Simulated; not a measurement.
# NaAmS2: results and run times by method

The system is a crystal of composition NaAmS2. A run at the r²SCAN level (4 atoms, 10×10×10 k mesh) took 2.0 min, on 2 threads of an Arm Neoverse V1.

Cell: 4 atoms, space group R-3m, edges of 7.025 Å, angles of 33.7°, 23.74 Å³ per atom. Single points with forces and stress, run with an electronic-structure code. Settings: a 10×10×10 k mesh. Each one ran with 2 threads of an Arm Neoverse V1.

| Method | Basis | Gap (eV) | Pressure (GPa) | Largest force (eV/Å) | Net moment (μB) | Wall time | Notes |
| --- | --- | --- | --- | --- | --- | --- | --- |
| PBE | PAW, 420 eV | none | −4.5 | 0.634 | – | 9.4 s | no spin polarisation |
| r²SCAN | PAW, 500 eV | none | 0.2 | 0.041 | 6.00 | 2.0 min | spin-polarised; also populations and fields on a grid |

No cost ratio is given, since the runs differ in settings.

The r²SCAN run was launched with `dft run input.yaml --threads 2 --pin off --max-ram 3072MiB --backend cpu --events-out ev --progress --plain --runs-dir out`.

Each time is the wall time of a single run on a shared host, where other jobs can slow it. The times of the program are those of a development build of December 2026. With spin, its times can include a search for a lower state. Some runs may not have reached the lowest state. The results hold for the settings shown, and need not be converged.
